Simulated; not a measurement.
# What r²SCAN and CCSD(T) cost for C4H9NSi

C4H9NSi (SMILES NC=CC=C[SiH3]) has 15 atoms, and is taken here as neutral and with spin multiplicity 1. A run at the CCSD(T)/def2-SVP level (133 basis functions) took 11 s, on 2 threads of an Intel Xeon 6975P-C (Granite Rapids).

Neighbour distances include: Si–C 1.86 Å, C–N 1.37 Å, C–C 1.37 to 1.44 Å, Si–H 1.51 Å. Single points, computed with an electronic-structure code. Each one ran with 2 threads of an Intel Xeon 6975P-C (Granite Rapids).
- MP2 (def2-TZVPP, 323 functions; 10 frozen orbitals): 9.6 s; energy −501.13005 hartree, correlation energy −0.98558 hartree
- CCSD(T) (def2-SVP, 133 functions; 10 frozen orbitals): 11 s; energy −500.70953 hartree, correlation energy −0.90223 hartree

No ratio is drawn from the two times, since the runs differ in settings.

Another geometry was used too. Neighbour distances include: Si–C 1.87 Å, C–N 1.37 Å, C–C 1.34 to 1.43 Å, Si–H 1.46 to 1.47 Å. Single point, run with an electronic-structure code. Settings: def2-SVP (133 functions); no search from other starts. r²SCAN-D4 took 1.9 s on 2 threads of an Intel Xeon 6975P-C (Granite Rapids). Result: energy −501.64485 hartree, HOMO–LUMO gap 3.71 eV.

The CCSD(T)/def2-SVP run was launched with `dft run input.yaml --threads 2 --pin off --max-ram 5220MiB --events-out events.jsonl --progress --plain --runs-dir runs`.

Times are wall-clock times, each measured once on a shared host, where other jobs can slow it. The program was a development build of December 2026, and later builds may differ in speed. Unless noted, its times include a search for a lower state from other starts. The results hold for the settings shown, and need not be converged.
